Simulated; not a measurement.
# LuNi3 at 2 levels of theory: results, times and hardware

The system is a crystal of composition LuNi3. A run at the r²SCAN level (4 atoms, 10×10×10 k mesh) finished in 75 s, on 1 thread of an Arm Neoverse N1. Every run below took under five minutes.

Cell: 4 atoms, space group Pm-3m, edges of 3.790 Å, angles of 90°, 13.61 Å³ per atom. Single points with forces and stress, run with an electronic-structure code. Settings: a 10×10×10 k mesh; no spin polarisation. Each run used 1 thread of an Arm Neoverse N1.

| Method | Basis | Gap (eV) | Pressure (GPa) | Wall time | Notes |
| --- | --- | --- | --- | --- | --- |
| PBE | PAW, 420 eV | none | 2.3 | 3.8 min | also analysis of states |
| r²SCAN | PAW, 500 eV | none | −3.1 | 75 s | also Bader charges and fields on a grid |

No cost ratio is given, since the runs differ in settings.

The r²SCAN run was launched with `dft run input.yaml --threads 1 --pin off --max-ram 2560MiB --backend cpu --events-out ev --progress --plain --runs-dir out`.

Each time is the wall time of a single run on a shared host, where other jobs can slow it. The program was a development build of December 2026, and later builds may differ in speed. The results hold for the settings shown, and need not be converged.
